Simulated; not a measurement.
# What PBE and r²SCAN cost for Y3TaF2

The system is a crystal of composition Y3TaF2. A run at the r²SCAN level (6 atoms, 6×6×10 k mesh) needed 37 s, on 1 thread of an Intel Xeon Platinum 8375C (Ice Lake). Every run below took under five minutes.

Cell: 6 atoms, space group P-62m, edges of 7.030, 7.030 and 3.399 Å, angles of 90°, 90° and 120°, 24.24 Å³ per atom. Single points with forces and stress, computed with an electronic-structure code. Settings: a 6×6×10 k mesh; no spin polarisation. Hardware for each run: 1 thread of an Intel Xeon Platinum 8375C (Ice Lake).

| Method | Basis | Gap (eV) | Pressure (GPa) | Largest force (eV/Å) | Wall time | Notes |
| --- | --- | --- | --- | --- | --- | --- |
| PBE | PAW, 420 eV | none | 0.0 | 0.001 | 2.9 min | also bands on a path, DOS, Bader charges, populations and fields on a grid |
| r²SCAN | PAW, 500 eV | none | −0.6 | 0.107 | 37 s |  |

No cost ratio is given, since the runs differ in settings.

The r²SCAN run was launched with `dft run input.yaml --threads 1 --pin off --max-ram 2560MiB --backend cpu --events-out ev --progress --plain --runs-dir out`.

Each time is the wall time of a single run on a shared host, where other jobs can slow it. The times of the program are those of a development build of December 2026. The results hold for the settings shown, and need not be converged.
